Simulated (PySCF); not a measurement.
# What PBE and TPSSh cost for HfHO2

HfHO2 has 4 atoms, and is taken here with a charge of +1 and with spin multiplicity 1. A run at the TPSSh level (65 basis functions) needed 2.1 s in PySCF, on 2 threads of an Arm Neoverse V1, building on an earlier run.

Neighbour distances: Hf–O 1.72 to 1.88 Å, O–H 0.97 Å. Single points with forces, computed with PySCF 2.14.0. Settings: Hf def2-SVP with ECP60, O def2-SVP, H def2-SVP (65 functions); density fitting; started from an earlier run. Each one ran with 2 threads of an Arm Neoverse V1.

| Method | Energy (hartree) | HOMO–LUMO gap (eV) | Wall time |
| --- | --- | --- | --- |
| PBE | −198.61709 | 2.98 | 1.8 s |
| TPSSh | −198.73433 | 4.19 | 2.1 s |

No cost ratio is given, because of a start from an earlier run.

The TPSSh run was launched with `OMP_NUM_THREADS=2 python run.py`.

Times are wall-clock times, each measured once on a host shared with other jobs, which makes it rough. Results belong to these settings; their convergence is not shown here.
